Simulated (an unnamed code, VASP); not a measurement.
# What PBE and HSE06 cost for Ga16BAs15

The system is a supercell of composition Ga16BAs15 with a charge of −2 per cell. A run at the HSE06 level (32 atoms, 1×1×1 shifted k mesh) took 21 min in VASP, with 1 MPI rank on an AMD EPYC (Zen 5).

Cell: 32 atoms, edges of 9.812 Å, angles of 109.5°, 22.72 Å³ per atom. Single points with forces and stress, run with VASP 6.6.1. Settings: no spin polarisation.
- PBE (plane waves to 420 eV with PAW (As, B, Ga_d); 1×1×1 mesh): 4.1 min with 1 MPI rank on an Intel Xeon; largest force 0.101 eV/Å
- r²SCAN (plane waves to 460 eV with PAW (As, B, Ga_d); 1×1×1 shifted mesh; symmetry off): 14 min with 1 MPI rank on an Intel Xeon; largest force 0.076 eV/Å
- HSE06 (plane waves to 420 eV with PAW (As, B, Ga_d); 1×1×1 shifted mesh; PRECFOCK = Fast; symmetry off): 21 min with 1 MPI rank on an AMD EPYC (Zen 5); largest force 0.074 eV/Å

No ratio to PBE is drawn for r²SCAN or HSE06, since the runs differ in hardware or settings. The times of r²SCAN and HSE06 include a first step with PBE, which took 4.1 min and 3.8 min.

The cell is the same as above. Single points with forces, run with the unnamed code. Settings: a 1×1×1 shifted k mesh; no spin polarisation. Each one ran with one NVIDIA H100 GPU and 2 threads of an AMD EPYC 7R13 (Zen 3).
- LDA (plane waves to 420 eV with PAW (an earlier set)): gap 1.66 eV, largest force 0.056 eV/Å
- r²SCAN (plane waves to 500 eV with PAW (an earlier set)): gap 2.16 eV, largest force 0.076 eV/Å

Each step of the HSE06 run was launched with `mpirun -np 1 vasp_std > vasp.out`.

Each time is the wall time of a single run on a shared host, where other jobs can slow it. Gaps lie between the cell's highest filled and lowest empty level on the k mesh. The 1×1×1 mesh is coarse, and a denser one would cost more. The results hold for the settings shown, and need not be converged.
